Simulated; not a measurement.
# GaSiH3BrCl: results and run times by method

GaSiH3BrCl has 7 atoms, and is taken here as neutral and with spin multiplicity 1. A run at the r²SCAN-D4/def2-SVP level (115 basis functions) needed 2.2 s, on 2 threads of an Intel Xeon Platinum 8375C (Ice Lake).

Neighbour distances include: Ga–Br 2.40 Å, Si–Br 2.83 Å, Ga–Cl 2.08 Å, Ga–Si 2.47 Å. Single points, computed with an electronic-structure code. Each one ran with 2 threads of an Intel Xeon Platinum 8375C (Ice Lake).

| Method | Basis | Energy (hartree) | HOMO–LUMO gap (eV) | Wall time | Notes |
| --- | --- | --- | --- | --- | --- |
| r²SCAN-D4 | def2-SVP (115 functions) | −5249.70765 | 3.08 | 2.2 s | no search from other starts |
| HF | STO-3G (57 functions) | −5187.56694 | – | 0.51 s |  |

No ratio is drawn from the two times, since the runs differ in settings.

The r²SCAN-D4/def2-SVP run was launched with `dft run input.yaml --threads 2 --pin off --max-ram 4350MiB --events-out events.jsonl --progress --plain --runs-dir runs`.

Each time is the wall time of a single run on a host shared with other jobs, which makes it rough. The program was a development build of December 2026, and later builds may differ in speed. Unless noted, its times include a search for a lower state from other starts. The results hold for the settings shown, and need not be converged.
